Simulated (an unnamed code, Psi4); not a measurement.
# How long does MP3 take for CAgFO?

CAgFO has 4 atoms, and is taken here as neutral and with spin multiplicity 3, which need not be its ground state. A run at the MP3/def2-SVPD level (100 basis functions) needed 35 s in Psi4, on 1 thread of an Intel Xeon Platinum 8275CL (Skylake/Cascade Lake).

Neighbour distances: Ag–F 1.94 Å, Ag–C 1.92 Å, C–O 1.14 Å. Single points, computed with the unnamed code. Settings: def2-TZVP (133 functions); unrestricted; no search from other starts; core potential. Each run used 4 threads of an Arm Neoverse V1.

| Method | Energy (hartree) | Notes |
| --- | --- | --- |
| PBE-D4 | −359.91996 | started from an earlier run |
| r²SCAN-D4 | −360.07082 | started from an earlier run |
| PBE0-D4 | −359.88185 |  |

No ratio to PBE-D4 is drawn for r²SCAN-D4 or PBE0-D4, because of different settings or a start from an earlier run.

Another geometry was used too. Neighbour distances: Ag–F 1.89 Å, Ag–C 1.91 Å, C–O 1.13 Å. Single point, computed with Psi4 1.11. Settings: def2-SVPD (100 functions); unrestricted; core potential. MP3 (3 frozen orbitals) took 35 s on 1 thread of an Intel Xeon Platinum 8275CL (Skylake/Cascade Lake). Result: energy −358.77069 hartree, correlation energy −0.82374 hartree.

The MP3/def2-SVPD run was launched with `psi4 -n 1 calc.dat calc.out`.

Each time is the wall time of a single run on a host shared with other jobs, which makes it rough. The results hold for the settings shown, and need not be converged.
